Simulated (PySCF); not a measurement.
# Timings for C5H11O2S: LDA, PBE0 and more

C5H11O2S (SMILES C[CH-]S(=O)(=O)CCC) has 19 atoms, and is taken here with a charge of −1 and with spin multiplicity 1. An NMR calculation at the PBE0/pcSseg-1 level (198 basis functions) needed 39 s in PySCF, on 1 thread of an Arm Neoverse V2.

Neighbour distances: S–O 1.47 Å, C–S 1.71 to 1.91 Å, C–C 1.51 to 1.52 Å, C–H 1.09 to 1.11 Å. NMR calculations, run with PySCF 2.14.0 (with in-house routines). Settings: density fitting. Hardware for each run: 1 thread of an Arm Neoverse V2.
- LDA (def2-SVP, 171 functions): 19 s; mean C shielding 159.5 ppm, mean H shielding 29.62 ppm, HOMO–LUMO gap 3.65 eV
- PBE0 (pcSseg-1, 198 functions; also field gradients and fields on a grid): 39 s; mean C shielding 152.9 ppm, mean H shielding 30.03 ppm, HOMO–LUMO gap 5.46 eV
- ωB97X (pcSseg-1, 198 functions; continuum solvent, cyclohexane): 42 s; mean C shielding 157.4 ppm, mean H shielding 30.16 ppm, HOMO–LUMO gap 10.29 eV

No ratio to LDA/def2-SVP is drawn for PBE0/pcSseg-1 or ωB97X/pcSseg-1, since the runs differ in settings.

Times are wall-clock times, each measured once on a shared host, where other jobs can slow it. The results hold for the settings shown, and need not be converged.
